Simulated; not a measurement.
SiN2H4F2: results and run times by method

SiN2H4F2 (SMILES NN[SiH](F)F) has 9 atoms, and is taken here as neutral and with spin multiplicity 1. A run at the CCSD(T)/def2-SVP level (94 basis functions) took 24 s, on 1 thread of an AMD EPYC (Zen 3).

Neighbour distances include: Si–F 1.62 Å, Si–N 1.70 Å, N–N 1.39 Å, Si–H 1.47 Å. Single points, run with an electronic-structure code. Each run used 1 thread of an AMD EPYC (Zen 3).

Method   Basis                       Energy (hartree)  Correlation energy (hartree)  Wall time  Notes
MP2      def2-TZVPP (222 functions)  −600.36279        −1.03944                      16 s       9 frozen orbitals
CCSD(T)  def2-SVP (94 functions)     −599.66425        −0.84797                      24 s       9 frozen orbitals

No ratio is drawn from the two times, since the runs differ in settings.

Another geometry was used too. Neighbour distances include: Si–F 1.59 to 1.60 Å, Si–N 1.70 Å, N–N 1.42 Å, Si–H 1.44 Å. Single point, run with an electronic-structure code. Settings: def2-SVP (94 functions); no search from other starts. r²SCAN-D4 took 5.7 s on 1 thread of an AMD EPYC (Zen 3). Result: energy −600.68970 hartree, HOMO–LUMO gap 6.61 eV.

The CCSD(T)/def2-SVP run was launched with:
    dft run input.yaml --threads 1 --pin off --max-ram 2610MiB --events-out events.jsonl --progress --plain --runs-dir runs

Each time is the wall time of a single run on a shared host, where other jobs can slow it. The program was a development build of December 2026, and later builds may differ in speed. Unless noted, its times include a search for a lower state from other starts. Results belong to these settings; their convergence is not shown here.
